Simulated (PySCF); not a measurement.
C3H6LiS2: results and run times by method

C3H6LiS2 has 12 atoms, and is taken here with a charge of +1 and with spin multiplicity 1. A run at the PBE0-D3(BJ)/def2-TZVP level (217 basis functions) needed 9.4 s in PySCF, on 1 thread of an AMD EPYC 7B13 (Zen 3). Every run below took under a minute.

Neighbour distances include: S–S 2.15 Å, C–S 1.84 Å, Li–S 2.41 Å, C–C 1.52 Å. Single points, run with PySCF 2.14.0 (with in-house routines). Settings: def2-TZVP (217 functions); density fitting. Each one ran with 1 thread of an AMD EPYC 7B13 (Zen 3).

Method       Energy (hartree)  HOMO–LUMO gap (eV)  Wall time
PBE-D3(BJ)   −921.21736        3.03                22 s
TPSS-D3(BJ)  −921.82185        3.27                30 s
PBE0-D3(BJ)  −921.30224        5.19                9.4 s

With matching settings and hardware, PBE0-D3(BJ) took about 0.43 times as long as PBE-D3(BJ). A ratio under one can come from fewer iterations or a quieter host. No ratio to PBE-D3(BJ) is drawn for TPSS-D3(BJ), since the runs differ in settings.

Times are wall-clock times, each measured once on a shared host, where other jobs can slow it. Results belong to these settings; their convergence is not shown here.
